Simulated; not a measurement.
# What r²SCAN and CCSD(T) cost for C2H9AlN2

C2H9AlN2 has 14 atoms, and is taken here as neutral and with spin multiplicity 1. A run at the CCSD(T)/def2-SVP level (119 basis functions) needed 5.7 s, on 2 threads of an Intel Xeon 6975P-C (Granite Rapids).

Neighbour distances include: Al–N 2.00 Å, Al–C 1.96 to 1.98 Å, C–N 1.42 to 1.56 Å, Al–H 1.60 Å. Single points, computed with an electronic-structure code. Each run used 2 threads of an Intel Xeon 6975P-C (Granite Rapids).

| Method | Basis | Energy (hartree) | Correlation energy (hartree) | Wall time | Notes |
| --- | --- | --- | --- | --- | --- |
| MP2 | def2-TZVPP (292 functions) | −432.73733 | −0.86927 | 4.8 s | 9 frozen orbitals |
| CCSD(T) | def2-SVP (119 functions) | −432.34802 | −0.78156 | 5.7 s | 9 frozen orbitals |

No ratio is drawn from the two times, since the runs differ in settings.

Another geometry was used too. Neighbour distances include: Al–N 2.02 Å, Al–C 1.99 to 2.01 Å, C–N 1.46 to 1.54 Å, Al–H 1.55 Å. Single point, computed with an electronic-structure code. Settings: def2-SVP (119 functions); no search from other starts. r²SCAN-D4 took 1.2 s on 2 threads of an Intel Xeon 6975P-C (Granite Rapids). Result: energy −433.19089 hartree, HOMO–LUMO gap 5.07 eV.

The CCSD(T)/def2-SVP run was launched with `dft run input.yaml --threads 2 --pin off --max-ram 5220MiB --events-out events.jsonl --progress --plain --runs-dir runs`.

Times are wall-clock times, each measured once on a host shared with other jobs, which makes it rough. The program was a development build of December 2026, and later builds may differ in speed. Unless noted, its times include a search for a lower state from other starts. Results belong to these settings; their convergence is not shown here.
